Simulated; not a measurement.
# How long does r²SCAN take for C6H9BSi?

C6H9BSi (SMILES BC12C=CC(C=C1)[SiH2]2) has 17 atoms, and is taken here as neutral and with spin multiplicity 1. A run at the r²SCAN-D4/def2-SVP level (161 basis functions) took 2.9 s, on 4 threads of an Arm Neoverse V1. Every run below took under ten seconds.

Neighbour distances include: Si–C 1.92 to 1.97 Å, C–C 1.33 to 1.51 Å, B–C 1.53 Å, Si–H 1.46 Å. Single points, computed with an electronic-structure code. Each one ran with 4 threads of an Arm Neoverse V1.
- r²SCAN-D4 (def2-SVP, 161 functions; no search from other starts): 2.9 s; energy −547.84661 hartree
- HF (STO-3G, 53 functions): 0.26 s; energy −539.57118 hartree

No ratio is drawn from the two times, since the runs differ in settings.

The r²SCAN-D4/def2-SVP run was launched with `dft run input.yaml --threads 4 --pin off --max-ram 7830MiB --events-out events.jsonl --progress --plain --runs-dir runs`.

Times are wall-clock times, each measured once on a shared host, where other jobs can slow it. The times of the program are those of a development build of December 2026. Unless noted, its times include a search for a lower state from other starts. The results hold for the settings shown, and need not be converged.
